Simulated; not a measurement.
# The cost of calculations on C3H6OSn

C3H6OSn has 11 atoms, and is taken here with a charge of +1 and with spin multiplicity 2. A run at the LC-ωPBE/STO-3G level (53 basis functions) took 1.8 s, on 4 threads of an Intel Xeon 6975P-C (Granite Rapids).

Neighbour distances include: Sn–O 1.96 Å, Sn–C 2.08 Å, C–O 1.41 Å, C–C 1.21 Å. Single point with forces, run with an electronic-structure code. Settings: def2-TZVP (210 functions); unrestricted; core potential. PBEsol took 15 s on 4 threads of an Intel Xeon 6975P-C (Granite Rapids). Result: energy −405.85128 hartree.

Another geometry was used too. Neighbour distances include: Sn–O 2.12 Å, Sn–C 2.37 Å, C–O 1.73 Å, C–C 1.02 Å. No bond of normal length joins C3H4OSn, H and H, which come within 1.37 Å. The geometry need not be a minimum. Single point, run with an electronic-structure code. Settings: STO-3G (53 functions); unrestricted. LC-ωPBE took 1.8 s on 4 threads of an Intel Xeon 6975P-C (Granite Rapids). Result: energy −6154.46440 hartree.

The LC-ωPBE/STO-3G run was launched with `dft run in.yaml --threads 4 --pin off --events-out ev --progress --plain --max-ram 10444MiB`.

Each time is the wall time of a single run on a shared host, where other jobs can slow it. The times of the program are those of a development build of December 2026. Unless noted, its times include a search for a lower state from other starts. The results hold for the settings shown, and need not be converged.
